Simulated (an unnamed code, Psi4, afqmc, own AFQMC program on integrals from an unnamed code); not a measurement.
The cost of calculations on CuNH2

CuNH2 has 4 atoms, and is taken here as neutral and with spin multiplicity 3, which need not be its ground state. A run at the CCSDT(Q)/def2-SVP level (55 basis functions) finished in 50 s in the unnamed code, on one NVIDIA H100 GPU and 2 threads of an AMD EPYC 7R13 (Zen 3).

Neighbour distances: Cu–N 1.84 Å, N–H 1.02 Å. Single points, computed with the unnamed code. Settings: def2-SVP (55 functions); unrestricted.

Method    Energy (hartree)  Correlation energy (hartree)  Wall time  Hardware                                            Notes
BLYP      −1696.18711       –                             8.0 s      1 thread, AMD EPYC 7R13 (Zen 3)
PBE       −1695.79794       –                             8.0 s      1 thread, AMD EPYC 7R13 (Zen 3)
r²SCAN    −1696.07145       –                             20 s       1 thread, AMD EPYC 7R13 (Zen 3)
HF        −1694.23131       –                             2.6 s      1 thread, AMD EPYC 7R13 (Zen 3)
B3LYP     −1696.15942       –                             3.4 s      1 thread, AMD EPYC 7R13 (Zen 3)
PBE0      −1695.79921       –                             3.0 s      1 thread, AMD EPYC 7R13 (Zen 3)
ωB97M-V   −1695.98307       –                             21 s       1 thread, AMD EPYC 7R13 (Zen 3)
B2PLYP    −1695.70945       –                             6.5 s      1 thread, AMD EPYC 7R13 (Zen 3)                     10 frozen orbitals
RPA@PBE   −1694.83476       −0.68072                      11 s       1 thread, AMD EPYC 7R13 (Zen 3)                     10 frozen orbitals
CCSD(T)   −1694.66111       −0.46326                      27 s       1 thread, AMD EPYC 7R13 (Zen 3)                     10 frozen orbitals
CCSDT(Q)  −1694.66201       −0.46415                      50 s       1 × NVIDIA H100 + 2 threads, AMD EPYC 7R13 (Zen 3)  10 frozen orbitals

No ratio to PBE is drawn for the higher levels, because of different hardware or searches for a lower state. Some correlated runs don't start from the lowest Hartree–Fock determinant. CCSDT(Q) lies 0.90 millihartree below CCSD(T). The T1 diagnostic reaches 0.080, so coupled cluster is less dependable here than usual.

Neighbour distances: Cu–N 1.84 Å, N–H 1.02 Å. Single point, run with afqmc (an in-house AFQMC program). Settings: def2-TZVP (88 functions); unrestricted; 18 correlated electrons; integrals made beforehand. AFQMC/CISD (phaseless, with the CISD trial state; statistical error 0.27 millihartree) result: energy −1695.10012 hartree.

Another geometry was used too. Neighbour distances: Cu–N 1.83 Å, N–H 1.02 Å. Single points, run with Psi4 1.11. Settings: aug-cc-pVDZ (100 functions); unrestricted.

Method  Energy (hartree)  Correlation energy (hartree)  Dipole (D)  Notes
HSE06   −1696.14154       –                             1.69
MP2     −1695.38952       −0.88121                      –           6 frozen orbitals
MP3     −1695.20532       −0.69701                      –           6 frozen orbitals

No ratio to HSE06 is drawn for MP2 or MP3, since the runs differ in hardware or settings.

Neighbour distances at the start: Cu–N 1.78 Å, N–H 1.01 Å. Geometry optimisation, computed with the unnamed code. Settings: def2-SVP (55 functions); unrestricted. PBE0 took 18 s on one NVIDIA H100 GPU and 1 thread of an AMD EPYC 7R13 (Zen 3). Result: energy −1695.79930 hartree, dipole 2.51 D.

The CCSDT(Q)/def2-SVP run was launched with:
    dft run in.yaml --threads 2 --pin off --events-out ev --progress --plain --max-ram 16896MiB --backend cuda --devices 0, --max-vram 18GiB

Each time is the wall time of a single run on a host shared with other jobs, which makes it rough. Other jobs may have used the GPU too. The times of the unnamed code are those of a development build of December 2026. Unless noted, its times include a search for a lower state from other starts. The results hold for the settings shown, and need not be converged.
